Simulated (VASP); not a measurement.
The cost of calculations on HoSe

The system is a crystal of composition HoSe. A run at the HSE06 level (2 atoms, 5×5×5 k mesh) needed 24 min in VASP, with 4 MPI ranks on an Intel Xeon Platinum 8559C (Emerald Rapids).

Starting cell: 2 atoms, space group Fm-3m, edges of 4.016 Å, angles of 60°, 22.91 Å³ per atom. Relaxations of cell and atoms, computed with VASP 6.6.1. Further output: populations. Settings: a 6×6×6 k mesh; spin-polarised.

Method  Basis                 Relaxed volume (Å³/atom)  Gap (eV)  Net moment (μB)  Wall time  Hardware
PBE     PAW (Ho, Se), 600 eV  24.98                     none      3.33             2.6 min    1 MPI rank, Intel Xeon 6975P-C (Granite Rapids)
r²SCAN  PAW (Ho, Se), 800 eV  24.05                     none      3.63             48 min     1 MPI rank, Intel Xeon Platinum 8488C (Sapphire Rapids)

No cost ratio is given, since the runs differ in hardware and settings. The time of r²SCAN includes a first relaxation with PBE, which took 28 min.

Another cell: 2 atoms, space group Fm-3m, edges of 4.073 Å, angles of 60°, 23.88 Å³ per atom. Single point with populations, run with VASP 6.6.1. Settings: plane waves to 520 eV with PAW (Ho, Se); a 5×5×5 k mesh; spin-polarised. HSE06 took 24 min with 4 MPI ranks on an Intel Xeon Platinum 8559C (Emerald Rapids). Result: no gap, pressure −2.0 GPa, net moment 3.82 μB.

The time of HSE06 includes a first step with PBE, which took 22 s.

Each step of the HSE06 run was launched with:
    mpirun -np 4 vasp_std > vasp.out

Each time is the wall time of a single run on a host shared with other jobs, which makes it rough. Some runs may not have reached the lowest state. The results hold for the settings shown, and need not be converged.
